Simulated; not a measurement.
# TiH2O2F2: results and run times by method

TiH2O2F2 (SMILES [OH][Ti]([OH])([F])[F]) has 7 atoms, and is taken here as neutral and with spin multiplicity 3, which need not be its ground state. A run at the B97/x2c-TZVPPall level (216 basis functions) took 2.3 min, on 2 threads of an AMD EPYC 7R13 (Zen 3). Every run below took under five minutes.

Neighbour distances: Ti–F 1.76 Å, Ti–O 1.78 Å, O–H 0.96 Å. Single point, run with an electronic-structure code. Settings: x2c-TZVPPall (216 functions); unrestricted; scalar-relativistic. B97 took 2.3 min on 2 threads of an AMD EPYC 7R13 (Zen 3). Result: energy −1205.45990 hartree.

A busy host probably lengthened the run of B97.

Another geometry was used too. Neighbour distances: Ti–F 1.69 Å, Ti–O 1.71 Å, O–H 0.92 Å. The geometry need not be a minimum. Single point, computed with an electronic-structure code. Settings: x2c-TZVPPall (216 functions); unrestricted. revPBE-D3(BJ)-ATM took 83 s on 2 threads of an AMD EPYC 7R13 (Zen 3). Result: energy −1205.43877 hartree.

The B97 run was launched with `dft run in.yaml --threads 2 --pin off --events-out ev --progress --plain --max-ram 22528MiB --backend cpu`.

Each time is the wall time of a single run on a host shared with other jobs, which makes it rough. The program was a development build of December 2026, and later builds may differ in speed. Unless noted, its times include a search for a lower state from other starts. Results belong to these settings; their convergence is not shown here.
